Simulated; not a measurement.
# C3H9Bi at 3 levels of theory: results, times and hardware

C3H9Bi has 13 atoms, and is taken here as neutral and with spin multiplicity 3, which need not be its ground state. A run at the PBE0-D4/def2-TZVP level (197 basis functions) needed 12 s, on 4 threads of an Arm Neoverse V2. Every run below took under a minute.

Neighbour distances: C–Bi 2.27 Å, C–H 1.10 Å. Single points, computed with an electronic-structure code. Settings: def2-TZVP (197 functions); unrestricted; no search from other starts; core potential. Hardware for each run: 4 threads of an Arm Neoverse V2.

| Method | Energy (hartree) | Wall time | Notes |
| --- | --- | --- | --- |
| PBE-D4 | −334.09192 | 7.0 s | started from an earlier run |
| r²SCAN-D4 | −334.25390 | 18 s | started from an earlier run |
| PBE0-D4 | −334.08323 | 12 s |  |

No ratio to PBE-D4 is drawn for r²SCAN-D4 or PBE0-D4, because of different settings or a start from an earlier run.

The PBE0-D4 run was launched with `dft run in.yaml --threads 4 --pin off --events-out ev --progress --plain --max-ram 3916MiB`.

Each time is the wall time of a single run on a host shared with other jobs, which makes it rough. The program was a development build of December 2026, and later builds may differ in speed. Results belong to these settings; their convergence is not shown here.
